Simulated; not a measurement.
# ZrBr: results and run times by method

The system is a crystal of composition ZrBr. A relaxation of cell and atoms at the r²SCAN level (4 atoms, 10×10×10 k mesh) took 5.1 min, on 1 thread of an Arm Neoverse V2.

Starting cell: 4 atoms, space group R-3m, edges of 9.573 Å, angles of 21.1°, 24.86 Å³ per atom. Relaxations of cell and atoms, computed with an electronic-structure code. Settings: no spin polarisation.

| Method | Basis | k mesh | Relaxed volume (Å³/atom) | Gap (eV) | Wall time | Hardware | Notes |
| --- | --- | --- | --- | --- | --- | --- | --- |
| PBE-D3(BJ) | PAW, 420 eV | 15×15×15 | 24.56 | none | 2.9 min | 1 thread, Intel Xeon 6975P-C (Granite Rapids) |  |
| PBEsol | PAW, 420 eV | 10×10×10 | 25.19 | none | 72 s | 1 thread, Intel Xeon 6975P-C (Granite Rapids) |  |
| r²SCAN | PAW, 500 eV | 10×10×10 | 26.11 | none | 5.1 min | 1 thread, Arm Neoverse V2 | also fields on a grid |

No ratio to PBE-D3(BJ) is drawn for r²SCAN, since the runs differ in hardware and settings.

The r²SCAN run was launched with `dft run input.yaml --threads 1 --pin off --max-ram 3072MiB --backend cpu --events-out ev --progress --plain --runs-dir out`.

Times are wall-clock times, each measured once on a shared host, where other jobs can slow it. The program was a development build of December 2026, and later builds may differ in speed. Results belong to these settings; their convergence is not shown here.
